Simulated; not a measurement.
What LDA and CCSD(T) cost for HfH2O2Br2

HfH2O2Br2 (SMILES [OH][Hf]([OH])([Br])[Br]) has 7 atoms, and is taken here as neutral and with spin multiplicity 1. A run at the CCSD(T)/def2-TZVPP level (242 basis functions) finished in 8.8 min, on 4 threads of an Arm Neoverse V2. Every run below took under ten minutes.

Neighbour distances: Hf–Br 2.51 Å, Hf–O 1.89 Å, O–H 0.95 Å. Single points, computed with an electronic-structure code. Settings: core potential. Each run used 4 threads of an Arm Neoverse V2.

Method        Basis                       Energy (hartree)  Correlation energy (hartree)  HOMO–LUMO gap (eV)  Dipole (D)  Wall time  Notes
LDA           def2-TZVPP (242 functions)  −5340.06119       –                             5.10                –           1.8 s
revPBE-D4     def2-TZVPP (242 functions)  −5347.92934       –                             5.21                –           3.1 s
B97M-V        def2-TZVPP (242 functions)  −5347.40164       –                             5.80                –           16 s
r²SCAN-D4     def2-TZVPP (242 functions)  −5348.29199       –                             5.71                3.99        7.5 s      also forces
CAM-B3LYP-D4  def2-TZVPP (242 functions)  −5348.53574       –                             9.58                –           6.0 s
HSE06-D4      def2-TZVPP (242 functions)  −5347.60182       –                             6.47                –           6.0 s
PBE0-D4       def2-TZVPP (242 functions)  −5347.60091       –                             7.24                –           5.5 s
PBE-QIDH      def2-TZVPP (242 functions)  −5346.88322       –                             –                   –           9.5 s      20 frozen orbitals
MP2           def2-QZVPP (433 functions)  −5345.77877       −2.07202                      –                   –           26 s       20 frozen orbitals
RPA@PBE       def2-TZVPP (242 functions)  −5345.50812       −1.99077                      –                   –           9.0 s      20 frozen orbitals
CCSD(T)       def2-TZVPP (242 functions)  −5345.00125       −1.40076                      –                   –           8.8 min    20 frozen orbitals

With matching settings and hardware, PBE-QIDH/def2-TZVPP took about 5.4 times as long as LDA/def2-TZVPP, RPA@PBE/def2-TZVPP about 5.1 times and CCSD(T)/def2-TZVPP about 300 times. No ratio to LDA/def2-TZVPP is drawn for r²SCAN-D4/def2-TZVPP or MP2/def2-QZVPP, since the runs differ in settings.

The CCSD(T)/def2-TZVPP run was launched with:
    dft run in.yaml --threads 4 --pin off --events-out ev --progress --plain --max-ram 11315MiB

Each time is the wall time of a single run on a shared host, where other jobs can slow it. The times of the program are those of a development build of December 2026. Unless noted, its times include a search for a lower state from other starts. The results hold for the settings shown, and need not be converged.
